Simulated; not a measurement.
The cost of calculations on Sn2F

Sn2F has 3 atoms, and is taken here with a charge of +1 and with spin multiplicity 5, which need not be its ground state. A run at the CCSD(T)/def2-TZVPP level (131 basis functions) finished in 28 s, on 4 threads of an Arm Neoverse V2, building on an earlier run. Every run below took under a minute.

Neighbour distances: Sn–Sn 3.02 Å, Sn–F 2.01 to 2.31 Å. Single points, computed with an electronic-structure code. Settings: unrestricted; no search from other starts; core potential; started from an earlier run. Hardware for each run: 4 threads of an Arm Neoverse V2.

Method        Basis                       Energy (hartree)  Correlation energy (hartree)  Wall time  Notes
PBE-D4        def2-TZVP (131 functions)   −528.00779        –                             2.0 s
r²SCAN-D4     def2-TZVP (131 functions)   −528.22267        –                             3.6 s
CAM-B3LYP-D4  def2-TZVP (131 functions)   −528.03317        –                             3.5 s
PBE0-D4       def2-TZVP (131 functions)   −528.01705        –                             2.5 s
r²SCAN0-D4    def2-TZVP (131 functions)   −528.15042        –                             4.3 s
B2PLYP        def2-TZVP (131 functions)   −527.62524        –                             3.3 s      9 frozen orbitals
MP2           def2-TZVP (131 functions)   −526.63991        −0.76449                      1.8 s      9 frozen orbitals
RPA@PBE       def2-TZVP (131 functions)   −526.92551        −1.11773                      3.6 s      9 frozen orbitals
CCSD(T)       def2-TZVPP (131 functions)  −526.65509        −0.77967                      28 s       9 frozen orbitals

No ratio to PBE-D4/def2-TZVP is drawn for the higher levels, because of different settings or a start from an earlier run.

The CCSD(T)/def2-TZVPP run was launched with:
    dft run in.yaml --threads 4 --pin off --events-out ev --progress --plain --max-ram 3916MiB

Times are wall-clock times, each measured once on a shared host, where other jobs can slow it. The program was a development build of December 2026, and later builds may differ in speed. The results hold for the settings shown, and need not be converged.
